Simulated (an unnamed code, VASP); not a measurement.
# Timings for Pt: PBE, HSE06 and more

The system is a crystal of composition Pt. A relaxation of cell and atoms at the HSE06 level (1 atom, 6×6×6 k mesh) took 42 s in the unnamed code, on one NVIDIA H100 GPU and 2 threads of an AMD EPYC 7R13 (Zen 3).

Starting cell: 1 atom, space group Im-3m, edges of 2.744 Å, angles of 109.5°, 15.90 Å³ per atom. Relaxations of cell and atoms, computed with the unnamed code. Settings: no spin polarisation.

| Method | Basis | k mesh | Relaxed volume (Å³/atom) | Gap (eV) | Wall time | Hardware | Notes |
| --- | --- | --- | --- | --- | --- | --- | --- |
| PBE | PAW, 420 eV | 12×12×12 | 15.82 | none | 2.4 s | 2 threads, Arm Neoverse V1 |  |
| r²SCAN | PAW, 500 eV | 18×18×18 | 15.46 | none | 83 s | 1 thread, Intel Xeon at 2.5 GHz (Skylake/Cascade Lake) | also fields on a grid |
| HSE06 | PAW, 420 eV | 6×6×6 | 15.32 | none | 42 s | 1 × NVIDIA H100 + 2 threads, AMD EPYC 7R13 (Zen 3) |  |
| PBE0 | PAW, 420 eV | 6×6×6 | 15.33 | none | 39 s | 1 × NVIDIA H100 + 2 threads, AMD EPYC 7R13 (Zen 3) |  |
| PBEsol0 | PAW, 420 eV | 6×6×6 | 14.94 | none | 48 s | 1 × NVIDIA H100 + 2 threads, AMD EPYC 7R13 (Zen 3) |  |

No ratio to PBE is drawn for the higher levels, since the runs differ in hardware and settings.

The cell is the same as at the start above. Single points, run with VASP 6.6.1. Settings: plane waves to 520 eV with PAW (Pt); no spin polarisation.

| Method | k mesh | Gap (eV) | Pressure (GPa) | Hardware | Notes |
| --- | --- | --- | --- | --- | --- |
| PBE | 12×12×12 | none | −1.9 | 1 MPI rank, Intel Xeon Platinum 8259CL (Cascade Lake) | also fields on a grid |
| r²SCAN | 8×8×8 | none | −4.5 | 1 MPI rank, Intel Xeon 6975P-C (Granite Rapids) |  |
| HF | 6×6×6 | none | 0.2 | 1 MPI rank, Intel Xeon Platinum 8259CL (Cascade Lake) |  |
| r²SCAN50 | 6×6×6 | none | −16.5 | 1 MPI rank, Intel Xeon Platinum 8259CL (Cascade Lake) |  |

Each step of the r²SCAN50 run was launched with `mpirun -np 1 vasp_std > vasp.out`.

Times are wall-clock times, each measured once on a shared host, where other jobs can slow it. Other jobs may have used the GPU too. The times of the unnamed code are those of a development build of December 2026. The 6×6×6 mesh is coarse, and a denser one would cost more. The results hold for the settings shown, and need not be converged.
